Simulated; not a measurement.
# How long does r²SCAN take for HfAl2?

The system is a crystal of composition HfAl2. A relaxation of cell and atoms at the r²SCAN level (6 atoms, 10×10×10 k mesh) took 2.6 min, on 1 thread of an Intel Xeon 6975P-C (Granite Rapids).

Starting cell: 6 atoms, space group Fddd, edges of 6.359, 5.565 and 4.948 Å, angles of 74.2°, 57.4° and 48.5°, 18.23 Å³ per atom. Relaxation of cell and atoms, computed with an electronic-structure code. Settings: plane waves to 500 eV with PAW; a 10×10×10 k mesh; no spin polarisation. r²SCAN took 2.6 min on 1 thread of an Intel Xeon 6975P-C (Granite Rapids). Result: relaxed volume 18.21 Å³/atom, no gap.

Starting cell: 6 atoms, space group Fddd, edges of 6.275, 5.262 and 4.904 Å, angles of 76.1°, 54.5° and 49.4°, 16.25 Å³ per atom. Relaxation of cell and atoms, run with an electronic-structure code. Settings: plane waves to 420 eV with PAW; a 6×6×6 k mesh; no spin polarisation. PBE took 82 s on 1 thread of an Intel Xeon Platinum 8488C (Sapphire Rapids). Result: relaxed volume 18.52 Å³/atom, no gap.

The r²SCAN run was launched with `dft run input.yaml --threads 1 --pin off --max-ram 2560MiB --backend cpu --events-out ev --progress --plain --runs-dir out`.

Times are wall-clock times, each measured once on a shared host, where other jobs can slow it. The program was a development build of December 2026, and later builds may differ in speed. The results hold for the settings shown, and need not be converged.
